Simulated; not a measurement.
# CH6AlIn at 2 levels of theory: results, times and hardware

CH6AlIn has 9 atoms, and is taken here as neutral and with spin multiplicity 3, which need not be its ground state. A run at the PBE0/def2-TZVPD level (190 basis functions) took 1.8 min, on 2 threads of an Intel Xeon 6975P-C (Granite Rapids). Every run below took under five minutes.

Neighbour distances: In–Al 2.79 Å, Al–C 1.97 Å, Al–H 1.68 Å, C–H 1.11 Å. Single point, run with an electronic-structure code. Settings: def2-TZVPD (190 functions); unrestricted; core potential. PBE0 took 1.8 min on 2 threads of an Intel Xeon 6975P-C (Granite Rapids). Result: energy −473.99962 hartree.

Another geometry was used too. Neighbour distances: In–Al 2.83 Å, Al–C 1.98 Å, Al–H 1.68 Å, C–H 1.10 Å. Single point, computed with an electronic-structure code. Settings: def2-SVP (88 functions); unrestricted; no search from other starts; core potential. r²SCAN-D4 took 4.5 s on 2 threads of an Intel Xeon 6975P-C (Granite Rapids). Result: energy −474.04805 hartree.

The PBE0/def2-TZVPD run was launched with `dft run input.yaml --threads 2 --pin off --max-ram 4350MiB --events-out events.jsonl --progress --plain --runs-dir runs`.

Times are wall-clock times, each measured once on a host shared with other jobs, which makes it rough. The times of the program are those of a development build of December 2026. Unless noted, its times include a search for a lower state from other starts. Results belong to these settings; their convergence is not shown here.
